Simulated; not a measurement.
# LaTiO3: results and run times by method

The system is a crystal of composition LaTiO3. A relaxation of cell and atoms at the r²SCAN level (20 atoms, 6×6×6 k mesh) finished in 9.5 min, on 8 threads of an Arm Neoverse N1.

Starting cell: 20 atoms, space group Pnma, edges of 5.655, 7.928 and 5.574 Å, angles of 90°, 12.49 Å³ per atom. Relaxations of cell and atoms, computed with an electronic-structure code. Settings: a 6×6×6 k mesh; no spin polarisation. Each run used 8 threads of an Arm Neoverse N1.

| Method | Basis | Relaxed volume (Å³/atom) | Gap (eV) | Wall time |
| --- | --- | --- | --- | --- |
| PBE-D3(BJ) | PAW, 420 eV | 12.22 | none | 5.7 min |
| PBEsol | PAW, 420 eV | 12.03 | none | 6.8 min |
| r²SCAN | PAW, 500 eV | 12.28 | none | 9.5 min |

No ratio to PBE-D3(BJ) is drawn for r²SCAN, since the runs differ in settings.

The r²SCAN run was launched with `dft run input.yaml --threads 8 --pin off --max-ram 22528MiB --backend cpu --events-out ev --progress --plain --runs-dir out`.

Each time is the wall time of a single run on a host shared with other jobs, which makes it rough. The times of the program are those of a development build of December 2026. The results hold for the settings shown, and need not be converged.
